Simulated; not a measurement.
CH9PSi at 2 levels of theory: results, times and hardware

CH9PSi has 12 atoms, and is taken here as neutral and with spin multiplicity 1. A geometry optimisation at the B3LYP/6-31G* level (71 basis functions) needed 60 s, on 1 thread of an Arm Neoverse V1. Every run below took under five minutes.

Neighbour distances at the start: Si–C 1.88 Å, P–H 1.42 to 1.43 Å, Si–H 1.48 to 1.49 Å, C–H 1.09 to 1.10 Å. No bond of normal length joins CH6Si and PH3, which come within 2.03 Å. Geometry optimisation, run with an electronic-structure code. Settings: 6-31G* (71 functions). B3LYP took 60 s on 1 thread of an Arm Neoverse V1. Result: energy −674.35113 hartree, dipole 1.44 D.

Neighbour distances at the start: Si–C 1.89 Å, P–H 1.43 to 1.45 Å, Si–H 1.48 to 1.50 Å, C–H 1.10 Å. No bond of normal length joins CH6Si and PH3, which come within 1.87 Å. Geometry optimisation, computed with an electronic-structure code. Settings: 6-31G* (71 functions). PBE-D4 took 27 s on 1 thread of an Arm Neoverse V2. Result: energy −673.91482 hartree, dipole 1.59 D.

The B3LYP run was launched with:
    dft run input.yaml --threads 1 --pin off --max-ram 2048MiB --backend cpu --events-out ev --progress --plain --runs-dir out

Times are wall-clock times, each measured once on a shared host, where other jobs can slow it. The times of the program are those of a development build of December 2026. Unless noted, its times include a search for a lower state from other starts. Results belong to these settings; their convergence is not shown here.
